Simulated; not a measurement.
The cost of calculations on C24H14O6

C24H14O6 has 44 atoms, and is taken here with a charge of −1 and with spin multiplicity 2. A run at the PBE0-D4/def2-TZVP level (1014 basis functions) needed 16 s, on one NVIDIA H100 GPU and 2 threads of an AMD EPYC 7R13 (Zen 3). Every run below took under a minute.

Neighbour distances: C–O 1.36 Å, C–C 1.37 to 1.43 Å, C–H 1.09 Å. Single points, run with an electronic-structure code. Settings: def2-TZVP (1014 functions); unrestricted; no search from other starts; density fitting. Each one ran with one NVIDIA H100 GPU and 2 threads of an AMD EPYC 7R13 (Zen 3).

Method   Energy (hartree)  Wall time  Notes
PBE-D4   −1373.24910       11 s       started from an earlier run
PBE0-D4  −1373.27108       16 s

No ratio is drawn from the two times, since the runs differ in settings. The highest filled level lies above zero in at least one run, where the extra charge is then held only by the finite basis.

The PBE0-D4 run was launched with:
    dft run in.yaml --threads 2 --pin off --events-out ev --progress --plain --max-ram 20480MiB --backend cuda --devices 0, --max-vram 18GiB

Times are wall-clock times, each measured once on a shared host, where other jobs can slow it. Other jobs may have used the GPU too. The program was a development build of December 2026, and later builds may differ in speed. The results hold for the settings shown, and need not be converged.
